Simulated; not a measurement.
# B12Si at 2 levels of theory: results, times and hardware

B12Si has 13 atoms, and is taken here with a charge of −1 and with spin multiplicity 2. A run at the PBE0-D4/def2-TZVP level (409 basis functions) needed 62 s, on 4 threads of an Arm Neoverse V1. Every run below took under five minutes.

Neighbour distances: B–Si 2.00 to 2.07 Å, B–B 1.55 to 2.03 Å. Single points, computed with an electronic-structure code. Settings: def2-TZVP (409 functions); unrestricted; no search from other starts. Each one ran with 4 threads of an Arm Neoverse V1.

| Method | Energy (hartree) | Wall time | Notes |
| --- | --- | --- | --- |
| PBE-D4 | −587.07551 | 19 s | started from an earlier run |
| PBE0-D4 | −587.12994 | 62 s |  |

No ratio is drawn from the two times, since the runs differ in settings.

The PBE0-D4 run was launched with `dft run in.yaml --threads 4 --pin off --events-out ev --progress --plain --max-ram 6963MiB`.

Times are wall-clock times, each measured once on a shared host, where other jobs can slow it. The times of the program are those of a development build of December 2026. Results belong to these settings; their convergence is not shown here.
